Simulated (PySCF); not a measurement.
# How long does PBE0 take for C4H7BGeO2?

C4H7BGeO2 (SMILES OB(O)C1=[CH][GeH2][CH]=C1) has 15 atoms, and is taken here as neutral and with spin multiplicity 1. An NMR calculation at the PBE0/pcSseg-1 level (195 basis functions) finished in 32 s in PySCF, on 1 thread of an Arm Neoverse V2.

Neighbour distances include: Ge–C 1.94 to 1.95 Å, B–O 1.36 to 1.37 Å, C–C 1.35 to 1.49 Å, B–C 1.57 Å. NMR calculations, computed with PySCF 2.14.0 (with in-house routines). Settings: pcSseg-1 (195 functions); density fitting. Hardware for each run: 1 thread of an Arm Neoverse V2.

| Method | Mean C shielding (ppm) | Mean H shielding (ppm) | HOMO–LUMO gap (eV) | Wall time | Notes |
| --- | --- | --- | --- | --- | --- |
| KT3 | 44.2 | 26.31 | 3.24 | 38 s |  |
| PBE0 | 31.4 | 25.51 | 5.15 | 32 s | continuum solvent, methanol |

No ratio is drawn from the two times, since the runs differ in settings.

Times are wall-clock times, each measured once on a shared host, where other jobs can slow it. Results belong to these settings; their convergence is not shown here.
